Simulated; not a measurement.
How long does r²SCAN take for RbPd4N3?

The system is a crystal of composition RbPd4N3. A run at the r²SCAN level (8 atoms, 6×6×6 k mesh) took 38 s, on 1 thread of an Intel Xeon 6975P-C (Granite Rapids). Every run below took under a minute.

Cell: 8 atoms, space group P4mm, edges of 5.506, 5.506 and 6.186 Å, angles of 90°, 23.44 Å³ per atom. Single points with forces and stress, run with an electronic-structure code. Settings: no spin polarisation. Each run used 1 thread of an Intel Xeon 6975P-C (Granite Rapids).

Method  Basis        k mesh  Gap (eV)  Pressure (GPa)  Largest force (eV/Å)  Wall time
PBE     PAW, 420 eV  4×4×4   none      0.0             0.095                 8.1 s
r²SCAN  PAW, 500 eV  6×6×6   none      −1.9            0.326                 38 s

No cost ratio is given, since the runs differ in settings.

The r²SCAN run was launched with:
    dft run input.yaml --threads 1 --pin off --max-ram 2560MiB --backend cpu --events-out ev --progress --plain --runs-dir out

Times are wall-clock times, each measured once on a shared host, where other jobs can slow it. The times of the program are those of a development build of December 2026. The results hold for the settings shown, and need not be converged.
